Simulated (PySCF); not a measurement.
# What KT2 and PBE0 cost for C5H11ClGe

C5H11ClGe (SMILES [Cl][GeH]1[CH2]CCC[CH2]1) has 18 atoms, and is taken here as neutral and with spin multiplicity 1. An NMR calculation at the PBE0/pcSseg-1 level (205 basis functions) took 41 s in PySCF, on 1 thread of an Arm Neoverse V2. Every run below took under a minute.

Neighbour distances include: Ge–Cl 2.18 Å, Ge–C 1.95 Å, C–C 1.53 Å, Ge–H 1.54 Å. NMR calculations, run with PySCF 2.14.0 (with in-house routines). Settings: pcSseg-1 (205 functions); density fitting. Hardware for each run: 1 thread of an Arm Neoverse V2.

| Method | Mean C shielding (ppm) | Mean H shielding (ppm) | HOMO–LUMO gap (eV) | Wall time | Notes |
| --- | --- | --- | --- | --- | --- |
| KT2 | 156.0 | 29.26 | 5.99 | 46 s |  |
| PBE0 | 160.0 | 29.44 | 8.16 | 41 s | continuum solvent, chloroform |

No ratio is drawn from the two times, since the runs differ in settings.

Times are wall-clock times, each measured once on a host shared with other jobs, which makes it rough. Results belong to these settings; their convergence is not shown here.
